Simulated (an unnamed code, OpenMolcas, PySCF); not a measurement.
# Timings for CClO: PBE, full CI and more

CClO (SMILES [O+]#CCl) has 3 atoms, and is taken here with a charge of +1 and with spin multiplicity 3, which need not be its ground state. A run at the full CI/STO-3G level (19 basis functions) needed 2.5 s in the unnamed code, on 1 thread of an Arm Neoverse V1.

Neighbour distances: C–Cl 1.53 Å, C–O 1.12 Å. Single points, run with the unnamed code. Settings: STO-3G (19 functions); unrestricted. Each run used 1 thread of an Arm Neoverse V1.

| Method | Energy (hartree) | Correlation energy (hartree) | Wall time | Notes |
| --- | --- | --- | --- | --- |
| BLYP | −566.27662 | – | 28 s |  |
| PBE | −566.04029 | – | 31 s |  |
| r²SCAN | −566.31132 | – | 74 s |  |
| HF | −565.23319 | – | 1.2 s |  |
| B3LYP | −566.34094 | – | 25 s |  |
| HSE06 | −566.10402 | – | 30 s |  |
| PBE0 | −566.11589 | – | 25 s |  |
| B2PLYP | −566.05107 | – | 29 s | 7 frozen orbitals |
| MP2 | −565.31774 | −0.08456 | 1.3 s | 7 frozen orbitals |
| RPA@PBE | −565.42542 | −0.22057 | 52 s | 7 frozen orbitals |
| CCSD(T) | −565.35834 | −0.12515 | 1.6 s | 7 frozen orbitals |
| full CI | −565.36639 | – | 2.5 s | 7 frozen orbitals |

No ratio to PBE is drawn for the higher levels, because of different settings or searches for a lower state. MP2 gives 68 % of the correlation energy of CCSD(T).

The geometry is the same as above. Single points, computed with PySCF 2.14.0. Settings: STO-3G (19 functions); unrestricted. Each run used 1 thread of an Arm Neoverse V1.

| Method | Energy (hartree) | Correlation energy (hartree) | Notes |
| --- | --- | --- | --- |
| PBE | −566.04029 | – |  |
| r²SCAN | −566.31131 | – |  |
| B3LYP | −566.34094 | – |  |
| B2PLYP | −566.05107 | – | 7 frozen orbitals |
| MP2 | −565.31774 | −0.08456 | 7 frozen orbitals |
| CCSD(T) | −565.35834 | −0.12515 | 7 frozen orbitals |
| CCSDT | −565.36613 | −0.13294 | 7 frozen orbitals |

CCSDT lies 7.79 millihartree below CCSD(T).

The geometry is the same as above. Single points, run with OpenMolcas 26.06. Settings: STO-3G (19 functions); unrestricted. Hardware for each run: 1 thread of an Arm Neoverse V2.

| Method | Energy (hartree) |
| --- | --- |
| PBE | −566.04028 |
| r²SCAN | −566.31130 |
| HF | −565.23319 |
| B3LYP | −566.34094 |

The full CI run was launched with `dft run job.yaml --threads 1 --pin off --max-ram 2610MiB --events-out events.jsonl --progress --plain --runs-dir runs`.

Each time is the wall time of a single run on a shared host, where other jobs can slow it. The unnamed code was a development build of December 2026, and later builds may differ in speed. Unless noted, its times include a search for a lower state from other starts. The results hold for the settings shown, and need not be converged.
